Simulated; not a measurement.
# PdCd3 at 2 levels of theory: results, times and hardware

The system is a crystal of composition PdCd3. A relaxation of cell and atoms at the r²SCAN level (8 atoms, 6×6×8 k mesh) needed 3.7 min, on 1 thread of a virtual AMD Turin (Zen 5).

Starting cell: 8 atoms, space group P6_3/mmc, edges of 5.980, 5.980 and 4.830 Å, angles of 90°, 90° and 120°, 18.70 Å³ per atom. Relaxations of cell and atoms, run with an electronic-structure code. Settings: a 6×6×8 k mesh; no spin polarisation.

| Method | Basis | Relaxed volume (Å³/atom) | Gap (eV) | Wall time | Hardware | Notes |
| --- | --- | --- | --- | --- | --- | --- |
| PBE | PAW, 420 eV | 19.26 | none | 3.1 min | 1 thread, Arm Neoverse V2 | also fields on a grid |
| r²SCAN | PAW, 500 eV | 18.58 | none | 3.7 min | 1 thread, virtual AMD Turin (Zen 5) |  |

No cost ratio is given, since the runs differ in hardware and settings.

The r²SCAN run was launched with `dft run input.yaml --threads 1 --pin off --max-ram 3072MiB --backend cpu --events-out ev --progress --plain --runs-dir out`.

Times are wall-clock times, each measured once on a host shared with other jobs, which makes it rough. The program was a development build of December 2026, and later builds may differ in speed. Results belong to these settings; their convergence is not shown here.
